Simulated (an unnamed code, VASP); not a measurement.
# What r²SCAN cost for NiN2

The system is a crystal of composition NiN2. A run at the r²SCAN+U level (6 atoms, 8×8×11 k mesh) took 11 min in VASP, with 1 MPI rank on an AMD EPYC (Zen 5).

Cell: 6 atoms, space group P4_2/mnm, edges of 4.477, 4.477 and 3.087 Å, angles of 90°, 10.31 Å³ per atom. Single point with forces and stress, run with VASP 6.6.1. Settings: plane waves to 660 eV with PAW (N, Ni); an 8×8×11 k mesh; no spin polarisation. r²SCAN+U (U = 3.77 eV on Ni) took 11 min with 1 MPI rank on an AMD EPYC (Zen 5). Result: no gap, pressure −27.6 GPa, largest force 0.244 eV/Å.

The time of r²SCAN+U includes a first step with PBE, which took 2.6 min.

Another cell: 6 atoms, space group P4_2/mnm, edges of 4.423, 4.423 and 3.128 Å, angles of 90°, 10.20 Å³ per atom. Single point with forces and stress, run with the unnamed code. Settings: plane waves to 420 eV with PAW; a 4×4×6 k mesh; no spin polarisation; PBEsol. Result: no gap, pressure −26.1 GPa, largest force 0.323 eV/Å.

Each step of the r²SCAN+U run was launched with `mpirun -np 1 vasp_std > vasp.out`.

Each time is the wall time of a single run on a shared host, where other jobs can slow it. The unnamed code was a development build of December 2026. The results hold for the settings shown, and need not be converged.
